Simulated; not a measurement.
# Ag2B: results and run times by method

The system is a crystal of composition Ag2B. A relaxation of cell and atoms at the r²SCAN level (6 atoms, 8×8×10 k mesh) took 12 min, on 1 thread of an Arm Neoverse V2.

Starting cell: 6 atoms, space group Pnnm, edges of 5.475, 4.423 and 3.721 Å, angles of 90°, 15.02 Å³ per atom. Relaxation of cell and atoms, run with an electronic-structure code. Settings: plane waves to 500 eV with PAW; an 8×8×10 k mesh; no spin polarisation. r²SCAN took 12 min on 1 thread of an Arm Neoverse V2. Result: relaxed volume 15.18 Å³/atom, no gap.

Starting cell: 6 atoms, space group Pnnm, edges of 4.804, 5.193 and 3.185 Å, angles of 90°, 13.24 Å³ per atom. Relaxation of cell and atoms, computed with an electronic-structure code. Settings: plane waves to 420 eV with PAW; a 4×4×6 k mesh; no spin polarisation. PBEsol took 1.9 min on 1 thread of an Intel Xeon Platinum 8259CL (Cascade Lake). Result: relaxed volume 14.19 Å³/atom, no gap.

The r²SCAN run was launched with `dft run input.yaml --threads 1 --pin off --max-ram 2560MiB --backend cpu --events-out ev --progress --plain --runs-dir out`.

Each time is the wall time of a single run on a host shared with other jobs, which makes it rough. The program was a development build of December 2026, and later builds may differ in speed. Results belong to these settings; their convergence is not shown here.
